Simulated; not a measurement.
# How long does RPA@PBE take for As3?

As3 has 3 atoms, and is taken here with a charge of +1 and with spin multiplicity 3, which need not be its ground state. A run at the RPA@PBE/def2-TZVP level (144 basis functions) finished in 2.6 s, on 4 threads of an AMD EPYC 7R43 (Zen 3), building on an earlier run.

Neighbour distances: As–As 2.28 to 2.77 Å. Single points, computed with an electronic-structure code. Settings: unrestricted; no search from other starts. Hardware for each run: 4 threads of an AMD EPYC 7R43 (Zen 3).

| Method | Basis | Energy (hartree) | Correlation energy (hartree) | Wall time | Notes |
| --- | --- | --- | --- | --- | --- |
| PBE-D4 | def2-TZVP (144 functions) | −6706.34435 | – | 1.6 s | started from an earlier run |
| revPBE-D4 | def2-TZVP (144 functions) | −6706.82216 | – | 1.6 s | started from an earlier run |
| r²SCAN-D4 | def2-TZVP (144 functions) | −6707.30594 | – | 3.8 s | started from an earlier run |
| HF | 6-31G (81 functions) | −6701.25826 | – | 1.0 s |  |
| B3LYP-D4 | def2-TZVP (144 functions) | −6707.46054 | – | 3.1 s | started from an earlier run |
| PBE0-D4 | def2-TZVP (144 functions) | −6706.52189 | – | 3.4 s | started from an earlier run |
| ωB97X-V | def2-TZVP (144 functions) | −6706.69047 | – | 9.5 s | started from an earlier run |
| B2PLYP | def2-TZVP (144 functions) | −6706.21659 | – | 4.2 s | 27 frozen orbitals; started from an earlier run |
| MP2 | def2-TZVP (144 functions) | −6703.03242 | −0.68032 | 3.1 s | 27 frozen orbitals; started from an earlier run |
| RPA@PBE | def2-TZVP (144 functions) | −6703.33844 | −1.06922 | 2.6 s | 27 frozen orbitals; started from an earlier run |

No ratio to PBE-D4/def2-TZVP is drawn for the higher levels, because of a start from an earlier run. ⟨S²⟩ of the unrestricted determinant reaches 2.58, against 2.00 for a pure spin state.

The RPA@PBE/def2-TZVP run was launched with `dft run in.yaml --threads 4 --pin off --events-out ev --progress --plain --max-ram 3916MiB`.

Each time is the wall time of a single run on a host shared with other jobs, which makes it rough. The program was a development build of December 2026, and later builds may differ in speed. The results hold for the settings shown, and need not be converged.
